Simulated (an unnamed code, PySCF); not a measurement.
# How long does CCSD(T) take for C6H9ClO?

C6H9ClO (SMILES CCC1(C(=O)Cl)CC1) has 17 atoms, and is taken here as neutral and with spin multiplicity 1. A run at the CCSD(T)/def2-SVP level (161 basis functions) needed 62 s in the unnamed code, on 4 threads of an Arm Neoverse V1.

Neighbour distances: C–Cl 1.84 Å, C–O 1.19 Å, C–C 1.48 to 1.53 Å, C–H 1.09 to 1.10 Å. Single points, computed with the unnamed code. Hardware for each run: 4 threads of an Arm Neoverse V1.
- MP2 (def2-TZVPP, 385 functions; 12 frozen orbitals): 14 s; energy −768.34539 hartree, correlation energy −1.43181 hartree
- CCSD(T) (def2-SVP, 161 functions; 12 frozen orbitals): 62 s; energy −767.67424 hartree, correlation energy −1.25990 hartree

No cost ratio is given, since the runs differ in settings.

Another geometry was used too. Neighbour distances: C–Cl 1.79 Å, C–O 1.19 Å, C–C 1.47 to 1.53 Å, C–H 1.08 to 1.09 Å. NMR calculation with field gradients, computed with PySCF 2.14.0 (with in-house routines). Settings: pcSseg-1 (188 functions); density fitting; PBE0. Result: mean C shielding 134.6 ppm, mean H shielding 30.42 ppm, HOMO–LUMO gap 7.41 eV.

Neighbour distances: C–Cl 1.79 Å, C–O 1.19 Å, C–C 1.47 to 1.53 Å, C–H 1.08 to 1.09 Å. Single point, computed with the unnamed code. Settings: def2-SVP (161 functions); no search from other starts. r²SCAN-D4 took 2.5 s on 4 threads of an Arm Neoverse V1. Result: energy −768.89378 hartree.

The CCSD(T)/def2-SVP run was launched with `dft run input.yaml --threads 4 --pin off --max-ram 7830MiB --events-out events.jsonl --progress --plain --runs-dir runs`.

Each time is the wall time of a single run on a shared host, where other jobs can slow it. The times of the unnamed code are those of a development build of December 2026. Unless noted, its times include a search for a lower state from other starts. Results belong to these settings; their convergence is not shown here.
